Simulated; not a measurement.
# What HF and r²SCAN cost for CH6NOS

CH6NOS (SMILES NC[SH+]O) has 10 atoms, and is taken here with a charge of +1 and with spin multiplicity 1. A run at the r²SCAN-D4/def2-SVP level (90 basis functions) took 1.5 s, on 1 thread of an Intel Xeon Platinum 8488C (Sapphire Rapids). Every run below took under ten seconds.

Neighbour distances include: S–O 1.62 Å, C–S 2.09 Å, C–N 1.34 Å, S–H 1.37 Å. Single points, run with an electronic-structure code. Each one ran with 1 thread of an Intel Xeon Platinum 8488C (Sapphire Rapids).
- r²SCAN-D4 (def2-SVP, 90 functions; no search from other starts): 1.5 s; energy −569.19914 hartree
- HF (STO-3G, 30 functions): 0.16 s; energy −561.39604 hartree

No ratio is drawn from the two times, since the runs differ in settings.

The r²SCAN-D4/def2-SVP run was launched with `dft run input.yaml --threads 1 --pin off --max-ram 2610MiB --events-out events.jsonl --progress --plain --runs-dir runs`.

Times are wall-clock times, each measured once on a host shared with other jobs, which makes it rough. The times of the program are those of a development build of December 2026. Unless noted, its times include a search for a lower state from other starts. Results belong to these settings; their convergence is not shown here.
